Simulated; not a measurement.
# What PBE and MP2 cost for Ge6N

Ge6N has 7 atoms, and is taken here as neutral and with spin multiplicity 2. A run at the MP2/def2-SVP level (206 basis functions) took 38 s, on 6 threads of an Intel Xeon at 2.7 GHz, building on an earlier run. Every run below took under a minute.

Neighbour distances: Ge–Ge 2.41 to 2.73 Å, Ge–N 1.80 to 2.37 Å. Single points, computed with an electronic-structure code. Settings: unrestricted; no search from other starts; started from an earlier run. Hardware for each run: 6 threads of an Intel Xeon at 2.7 GHz.

| Method | Basis | Energy (hartree) | Correlation energy (hartree) | Wall time | Notes |
| --- | --- | --- | --- | --- | --- |
| PBE-D4 | def2-SVP (206 functions) | −12513.33424 | – | 4.2 s |  |
| r²SCAN-D4 | def2-TZVP (319 functions) | −12516.77858 | – | 19 s |  |
| PBE0-D4 | def2-SVP (206 functions) | −12513.60625 | – | 16 s |  |
| MP2 | def2-SVP (206 functions) | −12506.46529 | −1.47092 | 38 s | 55 frozen orbitals |

No ratio to PBE-D4/def2-SVP is drawn for r²SCAN-D4/def2-TZVP, PBE0-D4/def2-SVP or MP2/def2-SVP, because of different settings or a start from an earlier run. ⟨S²⟩ of the unrestricted determinant reaches 1.27, against 0.75 for a pure spin state.

The MP2/def2-SVP run was launched with `dft run in.yaml --threads 6 --pin off --events-out ev --progress --plain --max-ram 7833MiB`.

Each time is the wall time of a single run on a host shared with other jobs, which makes it rough. The program was a development build of December 2026, and later builds may differ in speed. Results belong to these settings; their convergence is not shown here.
